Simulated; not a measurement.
# C2H4ClSi at 6 levels of theory: results, times and hardware

C2H4ClSi has 8 atoms, and is taken here with a charge of +1 and with spin multiplicity 1. A run at the CCSD(T)/def2-TZVPP level (202 basis functions) finished in 68 s, on 2 threads of an Arm Neoverse V1. Every run below took under five minutes.

Neighbour distances include: C–Cl 1.87 Å, Si–C 1.75 Å, C–C 1.47 Å, Cl–H 1.31 Å. Single points, computed with an electronic-structure code. Settings: def2-TZVPP (202 functions). Each one ran with 2 threads of an Arm Neoverse V1.
- PBE-D4: 2.7 s; energy −827.51735 hartree
- r²SCAN-D4: 6.0 s; energy −827.83981 hartree
- B3LYP-D4: 3.2 s; energy −827.99633 hartree
- PBE0-D4: 3.5 s; energy −827.58192 hartree, HOMO–LUMO gap 4.16 eV
- ωB97M-V: 11 s; energy −827.86879 hartree
- CCSD(T) (12 frozen orbitals): 68 s; energy −826.83661 hartree, correlation energy −0.69402 hartree

On like hardware and at like settings, r²SCAN-D4 took about 2.3 times as long as PBE-D4, ωB97M-V about 4.1 times and CCSD(T) about 25 times.

The CCSD(T) run was launched with `dft run in.yaml --threads 2 --pin off --events-out ev --progress --plain --max-ram 4352MiB`.

Each time is the wall time of a single run on a shared host, where other jobs can slow it. The program was a development build of December 2026, and later builds may differ in speed. Unless noted, its times include a search for a lower state from other starts. The results hold for the settings shown, and need not be converged.
